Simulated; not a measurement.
# Timings for C6H8OS: HF and r²SCAN

C6H8OS (SMILES C=C1CC(=S)CC1O) has 16 atoms, and is taken here as neutral and with spin multiplicity 1. A run at the r²SCAN-D4/def2-SVP level (156 basis functions) took 2.4 s, on 4 threads of an Arm Neoverse V1.

Neighbour distances include: C–S 1.62 Å, C–O 1.42 Å, C–C 1.32 to 1.53 Å, O–H 0.96 Å. Single points, run with an electronic-structure code. Hardware for each run: 4 threads of an Arm Neoverse V1.
- r²SCAN-D4 (def2-SVP, 156 functions; no search from other starts): 2.4 s; energy −706.26651 hartree
- HF (STO-3G, 52 functions): 0.26 s; energy −696.03833 hartree

No cost ratio is given, since the runs differ in settings.

The r²SCAN-D4/def2-SVP run was launched with `dft run input.yaml --threads 4 --pin off --max-ram 7830MiB --events-out events.jsonl --progress --plain --runs-dir runs`.

Each time is the wall time of a single run on a shared host, where other jobs can slow it. The program was a development build of December 2026, and later builds may differ in speed. Unless noted, its times include a search for a lower state from other starts. Results belong to these settings; their convergence is not shown here.
